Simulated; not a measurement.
# Timings for SbH4: PBE, CCSDT(Q) and more

SbH4 has 5 atoms, and is taken here with a charge of −1 and with spin multiplicity 5, which need not be its ground state. A run at the CCSDT(Q)/def2-SVPD level (64 basis functions) took 1.9 min, on 1 thread of an Arm Neoverse V1. Every run below took under five minutes.

Neighbour distances: Sb–H 1.87 Å. Single points, run with an electronic-structure code. Settings: unrestricted; core potential. Each one ran with 1 thread of an Arm Neoverse V1.

| Method | Basis | Energy (hartree) | Correlation energy (hartree) | Wall time | Notes |
| --- | --- | --- | --- | --- | --- |
| PBE | def2-SVPD (64 functions) | −242.30709 | – | 36 s |  |
| r²SCAN | def2-SVPD (64 functions) | −242.41166 | – | 44 s | also forces |
| HF | def2-SVPD (64 functions) | −241.22617 | – | 2.8 s |  |
| B3LYP | def2-SVPD (64 functions) | −242.39998 | – | 18 s |  |
| PBE0 | def2-SVPD (64 functions) | −242.31304 | – | 40 s | also forces |
| r²SCANh | def2-SVPD (64 functions) | −242.39695 | – | 53 s |  |
| PBE-QIDH | def2-SVPD (64 functions) | −242.00655 | – | 12 s | 9 frozen orbitals |
| MP2 | def2-mTZVP (48 functions) | −241.29967 | −0.09881 | 2.6 s | 9 frozen orbitals |
| RPA@PBE | def2-SVPD (64 functions) | −241.49669 | −0.29958 | 39 s | 9 frozen orbitals |
| CCSD(T) | def2-SVPD (64 functions) | −241.39522 | −0.16906 | 30 s | 9 frozen orbitals; also forces |
| CCSDT(Q) | def2-SVPD (64 functions) | −241.39743 | −0.17126 | 1.9 min | 9 frozen orbitals |

No ratio to PBE/def2-SVPD is drawn for the higher levels, because of different settings or searches for a lower state. The highest filled level lies above zero in at least one run, where the extra charge is then held only by the finite basis. ⟨S²⟩ of the unrestricted determinant reaches 6.15, against 6.00 for a pure spin state. CCSDT(Q)/def2-SVPD lies 2.21 millihartree below CCSD(T)/def2-SVPD.

The CCSDT(Q)/def2-SVPD run was launched with `dft run in.yaml --threads 1 --pin off --events-out ev --progress --plain --max-ram 2393MiB`.

Each time is the wall time of a single run on a host shared with other jobs, which makes it rough. The times of the program are those of a development build of December 2026. Unless noted, its times include a search for a lower state from other starts. The results hold for the settings shown, and need not be converged.
